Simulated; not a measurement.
# C7H7OP: results and run times by method

C7H7OP (SMILES C=Cc1ccpc(O)c1) has 16 atoms, and is taken here as neutral and with spin multiplicity 1. A run at the CCSD(T)/def2-SVP level (165 basis functions) needed 2.2 min, on 2 threads of an Arm Neoverse V1. Every run below took under five minutes.

Neighbour distances include: C–P 1.74 to 1.77 Å, C–O 1.36 Å, C–C 1.34 to 1.47 Å, O–H 0.97 Å. Single points, computed with an electronic-structure code. Each run used 2 threads of an Arm Neoverse V1.

| Method | Basis | Energy (hartree) | Correlation energy (hartree) | Wall time | Notes |
| --- | --- | --- | --- | --- | --- |
| MP2 | def2-TZVPP (388 functions) | −686.34034 | −1.49143 | 39 s | 13 frozen orbitals |
| CCSD(T) | def2-SVP (165 functions) | −685.66915 | −1.32494 | 2.2 min | 13 frozen orbitals |

No cost ratio is given, since the runs differ in settings.

Another geometry was used too. Neighbour distances include: C–P 1.73 to 1.75 Å, C–O 1.36 Å, C–C 1.33 to 1.46 Å, O–H 0.97 Å. Single point, run with an electronic-structure code. Settings: def2-SVP (165 functions); no search from other starts. r²SCAN-D4 took 5.4 s on 2 threads of an Arm Neoverse V1. Result: energy −686.92200 hartree, HOMO–LUMO gap 3.21 eV.

The CCSD(T)/def2-SVP run was launched with `dft run input.yaml --threads 2 --pin off --max-ram 5220MiB --events-out events.jsonl --progress --plain --runs-dir runs`.

Each time is the wall time of a single run on a host shared with other jobs, which makes it rough. The times of the program are those of a development build of December 2026. Unless noted, its times include a search for a lower state from other starts. Results belong to these settings; their convergence is not shown here.
